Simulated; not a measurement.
# Y3Ni7B2 at 2 levels of theory: results, times and hardware

The system is a periodic cell of composition Y3Ni7B2. A run at the r²SCAN level (24 atoms, 8×8×3 k mesh) needed 10 min, on 2 threads of an Arm Neoverse V2.

Cell: 24 atoms, space group P6_3/mmc, edges of 5.079, 5.079 and 14.257 Å, angles of 90°, 90° and 120°, 13.27 Å³ per atom. Single points with forces, stress, populations and field gradients, run with an electronic-structure code. Settings: an 8×8×3 k mesh; spin-polarised. Each run used 2 threads of an Arm Neoverse V2.
- PBE (plane waves to 420 eV with PAW; also fields on a grid): 3.8 min; no gap, pressure 2.0 GPa, largest force 0.122 eV/Å
- r²SCAN (plane waves to 500 eV with PAW): 10 min; no gap, pressure −1.6 GPa, largest force 0.087 eV/Å

No ratio is drawn from the two times, since the runs differ in settings.

The r²SCAN run was launched with `dft run input.yaml --threads 2 --pin off --max-ram 5120MiB --backend cpu --events-out ev --progress --plain --runs-dir out`.

Times are wall-clock times, each measured once on a shared host, where other jobs can slow it. The times of the program are those of a development build of December 2026. With spin, its times can include a search for a lower state. Some runs may not have reached the lowest state. The results hold for the settings shown, and need not be converged.
